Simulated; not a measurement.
# What HF and r²SCAN cost for CuZnNO

CuZnNO (SMILES [N]1=[O+][Cu-][Zn]1) has 4 atoms, and is taken here as neutral and with spin multiplicity 1. A run at the r²SCAN-D4/def2-SVP level (90 basis functions) took 2.2 s, on 2 threads of an Arm Neoverse V2. Every run below took under ten seconds.

Neighbour distances: Cu–Zn 2.18 Å, Cu–O 1.96 Å, Zn–N 2.31 Å, N–O 1.25 Å. Single points, run with an electronic-structure code. Hardware for each run: 2 threads of an Arm Neoverse V2.

| Method | Basis | Energy (hartree) | Wall time | Notes |
| --- | --- | --- | --- | --- |
| r²SCAN-D4 | def2-SVP (90 functions) | −3549.08753 | 2.2 s | no search from other starts |
| HF | STO-3G (46 functions) | −3505.07475 | 2.1 s |  |

No ratio is drawn from the two times, since the runs differ in settings.

The r²SCAN-D4/def2-SVP run was launched with `dft run input.yaml --threads 2 --pin off --max-ram 4350MiB --events-out events.jsonl --progress --plain --runs-dir runs`.

Each time is the wall time of a single run on a host shared with other jobs, which makes it rough. The times of the program are those of a development build of December 2026. Unless noted, its times include a search for a lower state from other starts. The results hold for the settings shown, and need not be converged.
